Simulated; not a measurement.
Timings for CH8AlGaSi: LDA, CCSD(T) and more

CH8AlGaSi (SMILES [CH3][AlH][SiH2][GaH2]) has 12 atoms, and is taken here as neutral and with spin multiplicity 1. A run at the CCSD(T)/def2-TZVPP level (275 basis functions) needed 3.0 min, on 4 threads of an Arm Neoverse V2. Every run below took under five minutes.

Neighbour distances include: Ga–Si 2.40 Å, Al–Si 2.45 Å, Al–C 1.95 Å, Ga–H 1.57 Å. Single points, computed with an electronic-structure code. Each one ran with 4 threads of an Arm Neoverse V2.

Method     Basis                       Energy (hartree)  Correlation energy (hartree)  HOMO–LUMO gap (eV)  Dipole (D)  Wall time  Notes
LDA        def2-TZVPP (275 functions)  −2494.02590       –                             2.82                –           1.5 s
BLYP-D4    def2-TZVPP (275 functions)  −2499.75611       –                             2.89                –           2.4 s
B97M-V     def2-TZVPP (275 functions)  −2499.21465       –                             3.23                –           10 s
r²SCAN-D4  def2-TZVPP (275 functions)  −2499.61379       –                             3.34                1.04        5.5 s      also forces
BHLYP-D4   def2-TZVPP (275 functions)  −2499.66367       –                             6.22                –           3.9 s
HSE06-D4   def2-TZVPP (275 functions)  −2499.15103       –                             3.88                –           3.9 s
PBE0-D4    def2-TZVPP (275 functions)  −2499.16810       –                             4.62                –           3.7 s
B2PLYP     def2-TZVPP (275 functions)  −2499.05186       –                             –                   –           6.5 s      20 frozen orbitals
MP2        def2-QZVPP (526 functions)  −2497.58677       −0.89165                      –                   –           25 s       20 frozen orbitals
RPA@PBE    def2-TZVPP (275 functions)  −2497.67931       −1.11271                      –                   –           5.5 s      20 frozen orbitals
CCSD(T)    def2-TZVPP (275 functions)  −2497.33572       −0.69892                      –                   –           3.0 min    20 frozen orbitals

On like hardware and at like settings, B2PLYP/def2-TZVPP took about 4.3 times as long as LDA/def2-TZVPP, RPA@PBE/def2-TZVPP about 3.7 times and CCSD(T)/def2-TZVPP about 120 times. No ratio to LDA/def2-TZVPP is drawn for r²SCAN-D4/def2-TZVPP or MP2/def2-QZVPP, since the runs differ in settings.

The CCSD(T)/def2-TZVPP run was launched with:
    dft run in.yaml --threads 4 --pin off --events-out ev --progress --plain --max-ram 10444MiB

Each time is the wall time of a single run on a host shared with other jobs, which makes it rough. The times of the program are those of a development build of December 2026. Unless noted, its times include a search for a lower state from other starts. Results belong to these settings; their convergence is not shown here.
